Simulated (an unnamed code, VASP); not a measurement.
The cost of calculations on TiO2

The system is a crystal of composition TiO2. A run at the HSE06 level (6 atoms, 4×4×4 k mesh) finished in 28 s in the unnamed code, on one NVIDIA H100 GPU and 2 threads of an AMD EPYC 7R13 (Zen 3).

Cell: 6 atoms, space group P4_2/nmc, edges of 3.367, 3.367 and 5.205 Å, angles of 90°, 9.84 Å³ per atom. Single points with forces, stress and bands on a path, computed with the unnamed code. Settings: no spin polarisation.

Method  Basis        k mesh  Gap (eV)  Pressure (GPa)  Largest force (eV/Å)  Wall time  Hardware                                            Notes
PBE     PAW, 420 eV  8×8×6   2.54      5.7             0.071                 2.9 s      2 threads, AMD EPYC 7R13 (Zen 3)
r²SCAN  PAW, 500 eV  8×8×6   2.94      0.0             0.000                 5.6 s      2 threads, AMD EPYC 7R13 (Zen 3)
HSE06   PAW, 420 eV  4×4×4   4.06      −3.0            0.169                 28 s       1 × NVIDIA H100 + 2 threads, AMD EPYC 7R13 (Zen 3)
PBE0    PAW, 420 eV  4×4×4   4.81      −3.1            0.173                 22 s       1 × NVIDIA H100 + 2 threads, AMD EPYC 7R13 (Zen 3)  also fields on a grid

No ratio to PBE is drawn for r²SCAN, HSE06 or PBE0, since the runs differ in hardware or settings.

Starting cell: 6 atoms, space group P4_2/nmc, edges of 3.367, 3.367 and 5.202 Å, angles of 90°, 9.83 Å³ per atom. Relaxation of cell and atoms, computed with VASP 6.6.1. Settings: plane waves to 600 eV with PAW (O, Ti_sv); an 8×8×6 k mesh; no spin polarisation; r²SCAN. Result: relaxed volume 9.83 Å³/atom, gap 2.89 eV.

r²SCAN includes a first step with PBE.

Each step of the r²SCAN (VASP) run was launched with:
    mpirun -np 1 vasp_std > vasp.out

Each time is the wall time of a single run on a host shared with other jobs, which makes it rough. Other jobs may have used the GPU too. The times of the unnamed code are those of a development build of December 2026. Gaps are read on the k mesh, which can miss the band edges. Results belong to these settings; their convergence is not shown here.
